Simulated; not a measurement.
CH3F3HfSe at 2 levels of theory: results, times and hardware

CH3F3HfSe has 9 atoms, and is taken here as neutral and with spin multiplicity 1. A geometry optimisation at the PBE0-D4/def2-TZVP level (230 basis functions) took 97 s, on 4 threads of an Intel Xeon 6975P-C (Granite Rapids). Every run below took under five minutes.

Neighbour distances at the start include: Hf–Se 2.42 Å, Hf–F 1.84 Å, Hf–C 2.91 Å, C–Se 2.02 Å. Geometry optimisation, run with an electronic-structure code. Settings: def2-TZVP (230 functions); core potential. PBE0-D4 took 97 s on 4 threads of an Intel Xeon 6975P-C (Granite Rapids). Result: energy −2788.84912 hartree, dipole 1.53 D.

Neighbour distances include: Hf–Se 2.42 Å, Hf–F 1.84 Å, Hf–C 2.91 Å, C–Se 2.02 Å. Single point, computed with an electronic-structure code. Settings: def2-SVP (135 functions); no search from other starts; core potential. r²SCAN-D4 took 3.6 s on 2 threads of an Intel Xeon Platinum 8488C (Sapphire Rapids). Result: energy −2788.61482 hartree, HOMO–LUMO gap 4.70 eV.

The PBE0-D4/def2-TZVP run was launched with:
    dft run in.yaml --threads 4 --pin off --events-out ev --progress --plain --max-ram 11315MiB

Each time is the wall time of a single run on a shared host, where other jobs can slow it. The times of the program are those of a development build of December 2026. Unless noted, its times include a search for a lower state from other starts. The results hold for the settings shown, and need not be converged.
